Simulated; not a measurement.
# How long does r²SCAN take for HgAl2Te4?

The system is a crystal of composition HgAl2Te4. A relaxation of cell and atoms at the r²SCAN+rVV10 level (7 atoms, 4×6×4 k mesh) finished in 3.9 min, on 4 threads of an AMD EPYC (Zen 3). Every run below took under five minutes.

Starting cell: 7 atoms, space group Pm, edges of 7.055, 4.192 and 7.554 Å, angles of 90°, 90.5° and 90°, 31.91 Å³ per atom. Relaxation of cell and atoms, computed with an electronic-structure code. Settings: plane waves to 500 eV with PAW; a 4×6×4 k mesh; no spin polarisation. r²SCAN+rVV10 took 3.9 min on 4 threads of an AMD EPYC (Zen 3). Result: relaxed volume 32.39 Å³/atom, gap 0.66 eV.

Starting cell: 7 atoms, space group P1, edges of 7.052, 4.142 and 7.566 Å, angles of 92.1°, 89.5° and 90°, 31.55 Å³ per atom. Relaxation of cell and atoms, computed with an electronic-structure code. Settings: plane waves to 420 eV with PAW; a 4×4×2 k mesh; no spin polarisation. PBEsol took 39 s on 4 threads of an AMD EPYC (Zen 3). Result: relaxed volume 31.95 Å³/atom, gap 0.40 eV.

The r²SCAN+rVV10 run was launched with `dft run input.yaml --threads 4 --pin off --max-ram 4608MiB --backend cpu --events-out ev --progress --plain --runs-dir out`.

Each time is the wall time of a single run on a shared host, where other jobs can slow it. The times of the program are those of a development build of December 2026. Gaps are read on the k mesh, which can miss the band edges. The results hold for the settings shown, and need not be converged.
